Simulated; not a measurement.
# ScBiO3 at 2 levels of theory: results, times and hardware

The system is a crystal of composition ScBiO3. A run at the r²SCAN level (20 atoms, 5×5×3 k mesh) needed 4.3 min, on 1 thread of an Arm Neoverse V1. Every run below took under five minutes.

Cell: 20 atoms, space group Cc, edges of 5.796, 5.796 and 10.150 Å, angles of 106.2°, 106.2° and 61.1°, 14.12 Å³ per atom. Single points with forces, stress, populations and field gradients, run with an electronic-structure code. Settings: a 5×5×3 k mesh; no spin polarisation. Each one ran with 1 thread of an Arm Neoverse V1.
- PBE (plane waves to 420 eV with PAW): 2.2 min; gap 2.86 eV, pressure −0.5 GPa, largest force 0.139 eV/Å
- r²SCAN (plane waves to 500 eV with PAW): 4.3 min; gap 3.25 eV, pressure −4.4 GPa, largest force 0.545 eV/Å

No ratio is drawn from the two times, since the runs differ in settings.

The r²SCAN run was launched with `dft run input.yaml --threads 1 --pin off --max-ram 3072MiB --backend cpu --events-out ev --progress --plain --runs-dir out`.

Times are wall-clock times, each measured once on a host shared with other jobs, which makes it rough. The times of the program are those of a development build of December 2026. Gaps are read on the k mesh, which can miss the band edges. The results hold for the settings shown, and need not be converged.
